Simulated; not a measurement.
# Timings for CH5Cl2NSi: LDA, CCSD(T) and more

CH5Cl2NSi (SMILES N[SiH](Cl)CCl) has 10 atoms, and is taken here as neutral and with spin multiplicity 1. A run at the CCSD(T)/def2-TZVPP level (258 basis functions) finished in 2.7 min, on 4 threads of an Arm Neoverse V2. Every run below took under five minutes.

Neighbour distances include: Si–Cl 2.07 Å, C–Cl 1.79 Å, Si–N 1.70 Å, Si–C 1.88 Å. Single points, computed with an electronic-structure code. Each one ran with 4 threads of an Arm Neoverse V2.

| Method | Basis | Energy (hartree) | Correlation energy (hartree) | HOMO–LUMO gap (eV) | Dipole (D) | Wall time | Notes |
| --- | --- | --- | --- | --- | --- | --- | --- |
| LDA | def2-TZVPP (258 functions) | −1300.96876 | – | 5.52 | – | 1.4 s |  |
| revPBE-D4 | def2-TZVPP (258 functions) | −1305.69812 | – | 5.62 | – | 2.3 s |  |
| B97M-V | def2-TZVPP (258 functions) | −1305.61405 | – | 6.26 | – | 10 s |  |
| r²SCAN-D4 | def2-TZVPP (258 functions) | −1305.79597 | – | 6.20 | 1.93 | 5.5 s | also forces |
| HSE06-D4 | def2-TZVPP (258 functions) | −1305.37860 | – | 7.22 | – | 4.0 s |  |
| PBE0-D4 | def2-TZVPP (258 functions) | −1305.40643 | – | 8.01 | – | 3.7 s |  |
| r²SCAN0-D4 | def2-TZVPP (258 functions) | −1305.77689 | – | 8.42 | – | 6.0 s |  |
| B2PLYP | def2-TZVPP (258 functions) | −1305.47337 | – | – | – | 6.0 s | 17 frozen orbitals |
| MP2 | def2-QZVPP (474 functions) | −1304.33772 | −0.96201 | – | – | 22 s | 17 frozen orbitals |
| RPA@PBE | def2-TZVPP (258 functions) | −1304.74393 | −1.46666 | – | – | 5.5 s | 17 frozen orbitals |
| CCSD(T) | def2-TZVPP (258 functions) | −1304.31893 | −0.98258 | – | – | 2.7 min | 17 frozen orbitals |

On like hardware and at like settings, B2PLYP/def2-TZVPP took about 4.1 times as long as LDA/def2-TZVPP, RPA@PBE/def2-TZVPP about 3.8 times and CCSD(T)/def2-TZVPP about 110 times. No ratio to LDA/def2-TZVPP is drawn for r²SCAN-D4/def2-TZVPP or MP2/def2-QZVPP, since the runs differ in settings.

The CCSD(T)/def2-TZVPP run was launched with `dft run in.yaml --threads 4 --pin off --events-out ev --progress --plain --max-ram 10444MiB`.

Times are wall-clock times, each measured once on a host shared with other jobs, which makes it rough. The times of the program are those of a development build of December 2026. Unless noted, its times include a search for a lower state from other starts. The results hold for the settings shown, and need not be converged.
